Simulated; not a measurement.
How long does HSE06 take for YMn?

The system is a crystal of composition YMn. A run at the HSE06 level (2 atoms, 6×6×6 k mesh) took 92 s, on 1 thread of an Intel Xeon 6975P-C (Granite Rapids). Every run below took under five minutes.

Cell: 2 atoms, space group Pm-3m, edges of 3.551, 3.551 and 3.548 Å, angles of 90°, 22.38 Å³ per atom. Single points with forces and stress, run with an electronic-structure code. Each one ran with 1 thread of an Intel Xeon 6975P-C (Granite Rapids).

Method  Basis        k mesh    Gap (eV)  Pressure (GPa)  Net moment (μB)  Wall time  Notes
PBE     PAW, 420 eV  14×14×10  none      −9.9            –                4.5 s      no spin polarisation
r²SCAN  PAW, 500 eV  14×14×10  none      −10.9           –                13 s       no spin polarisation; also fields on a grid
HSE06   PAW, 420 eV  6×6×6     none      7.3             4.04             92 s       spin-polarised; also populations and fields on a grid

No ratio to PBE is drawn for r²SCAN or HSE06, since the runs differ in settings.

The HSE06 run was launched with:
    dft run input.yaml --threads 1 --pin off --max-ram 2560MiB --backend cpu --events-out ev --progress --plain --runs-dir out

Times are wall-clock times, each measured once on a shared host, where other jobs can slow it. The program was a development build of December 2026, and later builds may differ in speed. Some runs may not have reached the lowest state. The results hold for the settings shown, and need not be converged.
